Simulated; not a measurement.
# ThSi2 at 4 levels of theory: results, times and hardware

The system is a crystal of composition ThSi2. A run at the PBE0 level (6 atoms, 6×6×6 k mesh) took 2.2 min, on 8 threads of an Arm Neoverse V1.

Starting cell: 6 atoms, space group I4_1/amd, edges of 7.765 Å, angles of 149.2°, 149.2° and 44.1°, 20.35 Å³ per atom. Relaxations at fixed volume, run with an electronic-structure code. Settings: an 8×8×8 k mesh; no spin polarisation. Each run used 8 threads of an Arm Neoverse V1.
- BLYP-D3(BJ) (plane waves to 420 eV with PAW): 8.3 s; no gap
- r²SCAN+rVV10 (plane waves to 500 eV with PAW): 37 s; no gap

No cost ratio is given, since the runs differ in settings.

The cell is the same as at the start above. Single points with forces, stress and populations, run with an electronic-structure code. Settings: plane waves to 420 eV with PAW; a 6×6×6 k mesh; no spin polarisation. Hardware for each run: 8 threads of an Arm Neoverse V1.
- PBE (also fields on a grid): 1.8 s; no gap, pressure 1.0 GPa, largest force 0.014 eV/Å
- PBE0 (also DOS): 2.2 min; no gap, pressure −0.3 GPa, largest force 0.042 eV/Å

No ratio is drawn from the two times, since the runs differ in settings.

The PBE0 run was launched with `dft run input.yaml --threads 8 --pin off --max-ram 12288MiB --backend cpu --events-out ev --progress --plain --runs-dir out`.

Times are wall-clock times, each measured once on a host shared with other jobs, which makes it rough. The times of the program are those of a development build of December 2026. The results hold for the settings shown, and need not be converged.
